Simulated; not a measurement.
# GeSiH2F2: results and run times by method

GeSiH2F2 has 6 atoms, and is taken here as neutral and with spin multiplicity 1. A run at the r²SCAN-D4/def2-SVP level (88 basis functions) finished in 1.1 s, on 2 threads of an Intel Xeon Platinum 8488C (Sapphire Rapids).

Neighbour distances: Ge–Si 2.49 Å, Ge–F 1.86 Å, Si–F 1.70 Å. No bond of normal length joins GeSiF2, H and H, which come within 0.80 Å. Single points, run with an electronic-structure code. Hardware for each run: 2 threads of an Intel Xeon Platinum 8488C (Sapphire Rapids).

| Method | Basis | Energy (hartree) | HOMO–LUMO gap (eV) | Wall time | Notes |
| --- | --- | --- | --- | --- | --- |
| r²SCAN-D4 | def2-SVP (88 functions) | −2566.71987 | 0.94 | 1.1 s | no search from other starts |
| HF | STO-3G (39 functions) | −2534.44108 | – | 0.22 s |  |

No cost ratio is given, since the runs differ in settings.

The r²SCAN-D4/def2-SVP run was launched with `dft run input.yaml --threads 2 --pin off --max-ram 4350MiB --events-out events.jsonl --progress --plain --runs-dir runs`.

Times are wall-clock times, each measured once on a host shared with other jobs, which makes it rough. The times of the program are those of a development build of December 2026. Unless noted, its times include a search for a lower state from other starts. Results belong to these settings; their convergence is not shown here.
